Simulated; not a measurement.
# How long does CCSD(T) take for C3H6NaO?

C3H6NaO has 11 atoms, and is taken here as neutral and with spin multiplicity 2. A run at the CCSD(T)/def2-SVP level (101 basis functions) needed 58 s, on 2 threads of an Arm Neoverse V1.

Neighbour distances include: Na–O 2.18 Å, Na–C 2.71 Å, C–O 1.26 Å, C–C 1.50 to 1.52 Å. Single points, computed with an electronic-structure code. Settings: unrestricted. Hardware for each run: 2 threads of an Arm Neoverse V1.
- MP2 (def2-TZVPP, 240 functions; 5 frozen orbitals): 84 s; energy −354.77723 hartree, correlation energy −0.91034 hartree
- CCSD(T) (def2-SVP, 101 functions; 5 frozen orbitals): 58 s; energy −354.25823 hartree, correlation energy −0.66916 hartree

No cost ratio is given, since the runs differ in settings.

Another geometry was used too. Neighbour distances include: Na–O 1.91 Å, Na–C 2.61 Å, C–O 1.27 Å, C–C 1.51 to 1.52 Å. Single point, run with an electronic-structure code. Settings: def2-SVP (101 functions); unrestricted; no search from other starts. r²SCAN-D4 took 4.8 s on 2 threads of an Arm Neoverse V1. Result: energy −355.07403 hartree.

The CCSD(T)/def2-SVP run was launched with `dft run input.yaml --threads 2 --pin off --max-ram 4350MiB --events-out events.jsonl --progress --plain --runs-dir runs`.

Each time is the wall time of a single run on a shared host, where other jobs can slow it. The times of the program are those of a development build of December 2026. Unless noted, its times include a search for a lower state from other starts. Results belong to these settings; their convergence is not shown here.
